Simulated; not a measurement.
# The cost of calculations on Ag2Sn

Ag2Sn has 3 atoms, and is taken here with a charge of −1 and with spin multiplicity 2. A run at the PBE0-D4/def2-TZVPD level (136 basis functions) took 3.5 s, on 4 threads of an Arm Neoverse V2, building on an earlier run. Every run below took under ten seconds.

Neighbour distances: Ag–Sn 2.67 Å, Ag–Ag 3.18 Å. Single points, run with an electronic-structure code. Settings: def2-TZVPD (136 functions); unrestricted; no search from other starts; core potential; started from an earlier run. Each one ran with 4 threads of an Arm Neoverse V2.
- PBE-D4: 2.5 s; energy −508.43079 hartree
- r²SCAN-D4: 6.5 s; energy −508.57250 hartree
- PBE0-D4: 3.5 s; energy −508.38404 hartree

No ratio to PBE-D4 is drawn for r²SCAN-D4 or PBE0-D4, because of a start from an earlier run. The highest filled level lies above zero in at least one run, where the extra charge is then held only by the finite basis.

The PBE0-D4 run was launched with `dft run in.yaml --threads 4 --pin off --events-out ev --progress --plain --max-ram 3916MiB`.

Times are wall-clock times, each measured once on a host shared with other jobs, which makes it rough. The program was a development build of December 2026, and later builds may differ in speed. The results hold for the settings shown, and need not be converged.
